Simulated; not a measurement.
# BNH4OClF at 4 levels of theory: results, times and hardware

BNH4OClF (SMILES [NH3+][B-](O)(F)Cl) has 9 atoms, and is taken here as neutral and with spin multiplicity 1. A run at the MP2/def2-TZVPP level (222 basis functions) needed 6.3 s, on 1 thread of an Arm Neoverse V2.

Neighbour distances include: B–Cl 1.88 Å, B–F 1.38 Å, B–O 1.40 Å, B–N 1.63 Å. Single points, computed with an electronic-structure code. Each run used 1 thread of an Arm Neoverse V2.

| Method | Basis | Energy (hartree) | Correlation energy (hartree) | HOMO–LUMO gap (eV) | Dipole (D) | Wall time | Notes |
| --- | --- | --- | --- | --- | --- | --- | --- |
| PBE0 | def2-TZVPD (236 functions) | −717.16346 | – | 7.31 | 4.84 | 11 s | also forces |
| MP2 | def2-TZVPP (222 functions) | −716.59049 | −1.01496 | – | – | 6.3 s | 9 frozen orbitals |
| CCSD(T) | def2-SVP (94 functions) | −715.93560 | −0.82706 | – | – | 9.6 s | 9 frozen orbitals |

No ratio to PBE0/def2-TZVPD is drawn for MP2/def2-TZVPP or CCSD(T)/def2-SVP, since the runs differ in settings.

Another geometry was used too. Neighbour distances include: B–Cl 1.84 Å, B–F 1.36 Å, B–O 1.37 Å, B–N 1.76 Å. Single point, run with an electronic-structure code. Settings: def2-SVP (94 functions); no search from other starts. r²SCAN-D4 took 2.3 s on 1 thread of an Arm Neoverse V2. Result: energy −716.96419 hartree, HOMO–LUMO gap 7.46 eV.

The MP2/def2-TZVPP run was launched with `dft run input.yaml --threads 1 --pin off --max-ram 2610MiB --events-out events.jsonl --progress --plain --runs-dir runs`.

Each time is the wall time of a single run on a shared host, where other jobs can slow it. The times of the program are those of a development build of December 2026. Unless noted, its times include a search for a lower state from other starts. Results belong to these settings; their convergence is not shown here.
